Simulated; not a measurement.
# What HF and r²SCAN cost for CH2GeOSn

CH2GeOSn has 6 atoms, and is taken here as neutral and with spin multiplicity 1. A run at the r²SCAN-D4/def2-SVP level (96 basis functions) took 3.9 s, on 1 thread of an Arm Neoverse V1. Every run below took under ten seconds.

Neighbour distances include: Sn–O 2.27 Å, Sn–C 2.06 Å, Ge–O 1.85 Å, Ge–C 1.89 Å. No bond of normal length joins CGeOSn, H and H, which come within 0.80 Å. Single points, run with an electronic-structure code. Each one ran with 1 thread of an Arm Neoverse V1.
- r²SCAN-D4 (def2-SVP, 96 functions; no search from other starts; core potential): 3.9 s; energy −2405.35576 hartree
- HF (STO-3G, 57 functions): 1.6 s; energy −8127.23013 hartree

No cost ratio is given, since the runs differ in settings.

The r²SCAN-D4/def2-SVP run was launched with `dft run input.yaml --threads 1 --pin off --max-ram 2610MiB --events-out events.jsonl --progress --plain --runs-dir runs`.

Times are wall-clock times, each measured once on a shared host, where other jobs can slow it. The times of the program are those of a development build of December 2026. Unless noted, its times include a search for a lower state from other starts. The results hold for the settings shown, and need not be converged.
